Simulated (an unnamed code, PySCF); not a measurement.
# C4H10O at 10 levels of theory: results, times and hardware

C4H10O has 15 atoms, and is taken here with a charge of +1 and with spin multiplicity 2. A run at the CCSD(T)/cc-pVDZ level (120 basis functions) finished in 9.2 min in the unnamed code, on 1 thread of an Arm Neoverse V1.

Neighbour distances: C–O 1.41 Å, C–C 1.51 to 1.52 Å, C–H 1.09 to 1.10 Å. Single points, run with the unnamed code. Settings: unrestricted. Each one ran with 1 thread of an Arm Neoverse V1.

| Method | Basis | Energy (hartree) | Correlation energy (hartree) | Wall time | Notes |
| --- | --- | --- | --- | --- | --- |
| PBE | cc-pVDZ (120 functions) | −233.01633 | – | 24 s |  |
| revPBE | cc-pVDZ (120 functions) | −233.25390 | – | 24 s |  |
| r²SCAN | cc-pVDZ (120 functions) | −233.18638 | – | 42 s |  |
| HF | cc-pVDZ (120 functions) | −231.84673 | – | 11 s |  |
| B3LYP | 6-31G* (95 functions) | −233.31810 | – | 23 s |  |
| MP2 | cc-pVDZ (120 functions) | −232.56311 | −0.71638 | 12 s | 5 frozen orbitals |
| CCSD(T) | cc-pVDZ (120 functions) | −232.66405 | −0.81733 | 9.2 min | 5 frozen orbitals |

No ratio to PBE/cc-pVDZ is drawn for the higher levels, because of different settings or searches for a lower state. MP2/cc-pVDZ gives 88 % of the correlation energy of CCSD(T)/cc-pVDZ.

Another geometry was used too. Neighbour distances: C–O 1.40 Å, C–C 1.51 Å, C–H 1.10 to 1.12 Å. Single points, computed with PySCF 2.14.0 (with in-house routines). Settings: ma-def2-TZVP (235 functions); unrestricted; density fitting. Each run used 1 thread of an Arm Neoverse N1.

| Method | Energy (hartree) |
| --- | --- |
| OPBE | −233.31332 |
| M06-L | −233.37758 |
| PBE0-D3(BJ) | −233.13731 |

The CCSD(T)/cc-pVDZ run was launched with `dft run job.yaml --threads 1 --pin off --max-ram 3480MiB --events-out events.jsonl --progress --plain --runs-dir runs`.

Each time is the wall time of a single run on a host shared with other jobs, which makes it rough. The unnamed code was a development build of December 2026, and later builds may differ in speed. Unless noted, its times include a search for a lower state from other starts. The results hold for the settings shown, and need not be converged.
